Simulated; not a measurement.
# What PBE and r²SCAN cost for MnAl11H36

The system is a supercell of composition MnAl11H36 with a charge of +1 per cell. A run at the r²SCAN level (48 atoms, 3×3×3 k mesh) finished in 4.5 min, on 1 thread of an Arm Neoverse V2. Every run below took under five minutes.

Cell: 48 atoms, edges of 9.352, 7.893 and 9.113 Å, angles of 66.3°, 50.6° and 63.1°, 9.52 Å³ per atom. Single points with forces, stress, populations and field gradients, computed with an electronic-structure code. Settings: a 3×3×3 k mesh; spin-polarised. Hardware for each run: 1 thread of an Arm Neoverse V2.
- PBE+U (plane waves to 420 eV with PAW; U = 3.9 eV on Mn): 2.1 min; gap 1.15 eV, largest force 0.118 eV/Å, net moment 3.00 μB
- r²SCAN (plane waves to 500 eV with PAW; also fields on a grid): 4.5 min; gap 1.61 eV, largest force 0.153 eV/Å, net moment 3.00 μB

No cost ratio is given, since the runs differ in settings.

The r²SCAN run was launched with `dft run input.yaml --threads 1 --pin off --max-ram 3072MiB --backend cpu --events-out ev --progress --plain --runs-dir out`.

Each time is the wall time of a single run on a host shared with other jobs, which makes it rough. The program was a development build of December 2026, and later builds may differ in speed. With spin, its times can include a search for a lower state. Gaps lie between the cell's highest filled and lowest empty level on the k mesh. The results hold for the settings shown, and need not be converged.
